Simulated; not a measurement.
# How long does r²SCAN take for C5H9FS?

C5H9FS (SMILES CC(CF)CC=S) has 16 atoms, and is taken here as neutral and with spin multiplicity 1. A run at the r²SCAN-D4/def2-SVP level (147 basis functions) took 2.0 s, on 4 threads of an Arm Neoverse V1. Every run below took under ten seconds.

Neighbour distances: C–S 1.61 Å, C–F 1.37 Å, C–C 1.48 to 1.54 Å, C–H 1.09 to 1.10 Å. Single points, computed with an electronic-structure code. Each one ran with 4 threads of an Arm Neoverse V1.

| Method | Basis | Energy (hartree) | Wall time | Notes |
| --- | --- | --- | --- | --- |
| r²SCAN-D4 | def2-SVP (147 functions) | −693.42087 | 2.0 s | no search from other starts |
| HF | STO-3G (48 functions) | −683.43943 | 0.20 s |  |

No cost ratio is given, since the runs differ in settings.

The r²SCAN-D4/def2-SVP run was launched with `dft run input.yaml --threads 4 --pin off --max-ram 7830MiB --events-out events.jsonl --progress --plain --runs-dir runs`.

Times are wall-clock times, each measured once on a host shared with other jobs, which makes it rough. The program was a development build of December 2026, and later builds may differ in speed. Unless noted, its times include a search for a lower state from other starts. Results belong to these settings; their convergence is not shown here.
